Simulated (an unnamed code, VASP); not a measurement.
# How long does r²SCAN take for Rb2NaAlF6?

The system is a crystal of composition Rb2NaAlF6. A run at the r²SCAN level (10 atoms, 4×4×4 k mesh) finished in 14 s in the unnamed code, on 1 thread of an Intel Xeon Platinum 8259CL (Cascade Lake).

Cell: 10 atoms, space group Fm-3m, edges of 5.975 Å, angles of 60°, 15.08 Å³ per atom. Single points with forces and stress, computed with the unnamed code. Settings: plane waves to 500 eV with PAW; no spin polarisation.

| Method | k mesh | Gap (eV) | Pressure (GPa) | Largest force (eV/Å) | Wall time | Hardware | Notes |
| --- | --- | --- | --- | --- | --- | --- | --- |
| PBE | 6×6×6 | 6.79 | 0.0 | 0.007 | 46 s | 2 threads, Arm Neoverse N1 | also Bader charges and fields on a grid |
| r²SCAN | 4×4×4 | 7.69 | −3.4 | 0.254 | 14 s | 1 thread, Intel Xeon Platinum 8259CL (Cascade Lake) |  |

No cost ratio is given, since the runs differ in hardware and settings.

Starting cell: 10 atoms, space group Fm-3m, edges of 5.849 Å, angles of 60°, 14.15 Å³ per atom. Relaxation of cell and atoms, run with VASP 6.6.1. Settings: plane waves to 660 eV with PAW (Al, F, Na_pv, Rb_sv); a 6×6×6 k mesh; no spin polarisation; r²SCAN. Result: relaxed volume 14.04 Å³/atom, gap 8.23 eV.

The r²SCAN (unnamed code) run was launched with `dft run input.yaml --threads 1 --pin off --max-ram 2560MiB --backend cpu --events-out ev --progress --plain --runs-dir out`.

Each time is the wall time of a single run on a shared host, where other jobs can slow it. The times of the unnamed code are those of a development build of December 2026. Gaps are read on the k mesh, which can miss the band edges. Results belong to these settings; their convergence is not shown here.
